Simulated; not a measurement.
# Timings for CH6LiNSi: PBE, CCSD(T) and more

CH6LiNSi has 10 atoms, and is taken here as neutral and with spin multiplicity 1. A run at the CCSD(T)/def2-TZVPP level (207 basis functions) took 69 s, on 2 threads of an Arm Neoverse V2.

Neighbour distances include: Si–N 1.88 Å, Li–Si 2.35 Å, C–N 1.46 Å, Li–N 1.93 Å. Single points, run with an electronic-structure code. Settings: def2-TZVPP (207 functions). Each one ran with 2 threads of an Arm Neoverse V2.

| Method | Energy (hartree) | Correlation energy (hartree) | HOMO–LUMO gap (eV) | Wall time | Notes |
| --- | --- | --- | --- | --- | --- |
| PBE-D4 | −393.23083 | – | – | 2.5 s |  |
| r²SCAN-D4 | −393.43660 | – | – | 5.0 s |  |
| B3LYP-D4 | −393.57393 | – | – | 3.0 s |  |
| PBE0-D4 | −393.27438 | – | 3.89 | 3.3 s |  |
| ωB97M-V | −393.44450 | – | – | 12 s |  |
| CCSD(T) | −392.86660 | −0.63343 | – | 69 s | 7 frozen orbitals |

With matching settings and hardware, r²SCAN-D4 took about 2.0 times as long as PBE-D4, ωB97M-V about 4.9 times and CCSD(T) about 28 times.

The CCSD(T) run was launched with `dft run in.yaml --threads 2 --pin off --events-out ev --progress --plain --max-ram 4352MiB`.

Each time is the wall time of a single run on a host shared with other jobs, which makes it rough. The times of the program are those of a development build of December 2026. Unless noted, its times include a search for a lower state from other starts. The results hold for the settings shown, and need not be converged.
